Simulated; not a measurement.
# The cost of calculations on CH3AlOTe

CH3AlOTe (SMILES C[O][Al+][Te-]) has 7 atoms, and is taken here as neutral and with spin multiplicity 1. A run at the CCSD(T)/def2-SVP level (87 basis functions) finished in 9.0 s, on 1 thread of an Arm Neoverse V1.

Neighbour distances: Al–Te 2.34 Å, Al–O 1.65 Å, C–O 1.39 Å, C–H 1.10 Å. Single points, run with an electronic-structure code. Settings: core potential. Each run used 1 thread of an Arm Neoverse V1.

| Method | Basis | Energy (hartree) | Correlation energy (hartree) | HOMO–LUMO gap (eV) | Dipole (D) | Wall time | Notes |
| --- | --- | --- | --- | --- | --- | --- | --- |
| PBE0 | def2-TZVPD (206 functions) | −625.48436 | – | 4.20 | 4.44 | 13 s | also forces |
| MP2 | def2-TZVPP (196 functions) | −624.46371 | −0.92916 | – | – | 7.5 s | 11 frozen orbitals |
| CCSD(T) | def2-SVP (87 functions) | −623.83591 | −0.53361 | – | – | 9.0 s | 11 frozen orbitals |

No ratio to PBE0/def2-TZVPD is drawn for MP2/def2-TZVPP or CCSD(T)/def2-SVP, since the runs differ in settings.

Another geometry was used too. Neighbour distances: Al–Te 2.41 Å, Al–O 1.66 Å, C–O 1.41 Å, C–H 1.09 Å. Single point, run with an electronic-structure code. Settings: def2-SVP (87 functions); no search from other starts; core potential. r²SCAN-D4 took 2.6 s on 1 thread of an Arm Neoverse V1. Result: energy −625.50097 hartree.

The CCSD(T)/def2-SVP run was launched with `dft run input.yaml --threads 1 --pin off --max-ram 2610MiB --events-out events.jsonl --progress --plain --runs-dir runs`.

Each time is the wall time of a single run on a shared host, where other jobs can slow it. The times of the program are those of a development build of December 2026. Unless noted, its times include a search for a lower state from other starts. The results hold for the settings shown, and need not be converged.
